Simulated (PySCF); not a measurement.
# What PBE and PBE0 cost for C2H4O3S

C2H4O3S (SMILES O=S1OCCO1) has 10 atoms, and is taken here as neutral and with spin multiplicity 1. A run at the PBE0-D3(BJ)/def2-TZVP level (216 basis functions) took 15 s in PySCF, on 1 thread of an Arm Neoverse N1. Every run below took under a minute.

Neighbour distances: S–O 1.46 to 1.67 Å, C–O 1.42 Å, C–C 1.52 Å, C–H 1.10 Å. Single points, computed with PySCF 2.14.0 (with in-house routines). Settings: def2-TZVP (216 functions); density fitting. Each one ran with 1 thread of an Arm Neoverse N1.

| Method | Energy (hartree) | HOMO–LUMO gap (eV) | Dipole (D) | Wall time |
| --- | --- | --- | --- | --- |
| LDA | −698.94763 | 5.14 | 3.37 | 27 s |
| PBE-D3(BJ) | −702.11061 | 5.19 | 3.24 | 33 s |
| r²SCAN-D3(BJ) | −702.42084 | 5.68 | 3.37 | 53 s |
| HF | −700.26842 | 15.37 | 3.80 | 5.0 s |
| CAM-B3LYP-D3(BJ) | −702.49735 | 10.33 | 3.49 | 18 s |
| LC-ωPBE | −702.29613 | 12.90 | 3.51 | 33 s |
| PBE0-D3(BJ) | −702.13330 | 7.71 | 3.41 | 15 s |

At the same numerical settings on the same kind of machine, PBE0-D3(BJ) took about 0.46 times as long as PBE-D3(BJ). A ratio under one can come from fewer iterations or a quieter host. No ratio to PBE-D3(BJ) is drawn for r²SCAN-D3(BJ), since the runs differ in settings.

Each time is the wall time of a single run on a host shared with other jobs, which makes it rough. Results belong to these settings; their convergence is not shown here.
